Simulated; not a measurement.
The cost of calculations on MoSi95C96

The system is a supercell of composition MoSi95C96 with a charge of +1 per cell. A run at the HSE06 level (192 atoms, 1×1×1 shifted k mesh) needed 3.0 min, on one NVIDIA GB200 GPU and 8 threads of an Arm Neoverse V2.

Cell: 192 atoms, edges of 12.312, 15.994 and 10.076 Å, angles of 90°, 10.33 Å³ per atom. Single point with forces, populations and analysis of states, run with an electronic-structure code. Settings: plane waves to 420 eV with PAW; a 1×1×1 shifted k mesh; spin-polarised; symmetry off. HSE06 took 3.0 min on one NVIDIA GB200 GPU and 8 threads of an Arm Neoverse V2. Result: largest force 0.095 eV/Å.

At one k point in this cell, the results of HSE06 may be off.

Starting cell: 192 atoms, edges of 12.312, 15.994 and 10.076 Å, angles of 90°, 10.33 Å³ per atom. Its atoms' positions may differ from those above. Relaxation of the atoms, computed with an electronic-structure code. Further output: populations. Settings: plane waves to 420 eV with PAW; a 1×1×1 shifted k mesh; spin-polarised; symmetry off. PBEsol took 17 s on one NVIDIA GB200 GPU and 8 threads of an Arm Neoverse V2. Result: gap 0.09 eV, net moment 1.00 μB.

The HSE06 run was launched with:
    dft run in.yaml --threads 8 --pin off --max-ram 118750MiB --runs-dir r --events-out ev --progress --plain --backend cuda --devices 0, --max-vram 170GiB

Each time is the wall time of a single run on a host shared with other jobs, which makes it rough. Other jobs may have used the GPU too. The times of the program are those of a development build of December 2026. With spin, its times can include a search for a lower state. Gaps lie between the cell's highest filled and lowest empty level on the k mesh. Results belong to these settings; their convergence is not shown here.
